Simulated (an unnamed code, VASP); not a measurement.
What r²SCAN cost for W2O

The system is a crystal of composition W2O. A run at the r²SCAN level (3 atoms, 16×16×16 k mesh) finished in 49 s in the unnamed code, on 1 thread of an Arm Neoverse V1.

Starting cell: 3 atoms, space group I4/mmm, edges of 5.638 Å, angles of 147.3°, 147.3° and 47°, 17.40 Å³ per atom. Relaxation of cell and atoms, run with VASP 6.6.1. Settings: plane waves to 600 eV with PAW (O, W_sv); a 16×16×16 k mesh; no spin polarisation; PBE. Result: relaxed volume 17.48 Å³/atom, no gap.

Another cell: 3 atoms, space group I4/mmm, edges of 5.634 Å, angles of 147.2°, 147.2° and 47.1°, 17.43 Å³ per atom. Single point with forces and stress, computed with the unnamed code. Settings: plane waves to 500 eV with PAW; a 16×16×16 k mesh; no spin polarisation. r²SCAN took 49 s on 1 thread of an Arm Neoverse V1. Result: no gap, pressure −3.3 GPa, largest force 0.030 eV/Å.

The r²SCAN run was launched with:
    dft run input.yaml --threads 1 --pin off --max-ram 2560MiB --backend cpu --events-out ev --progress --plain --runs-dir out

Times are wall-clock times, each measured once on a host shared with other jobs, which makes it rough. The times of the unnamed code are those of a development build of December 2026. Results belong to these settings; their convergence is not shown here.
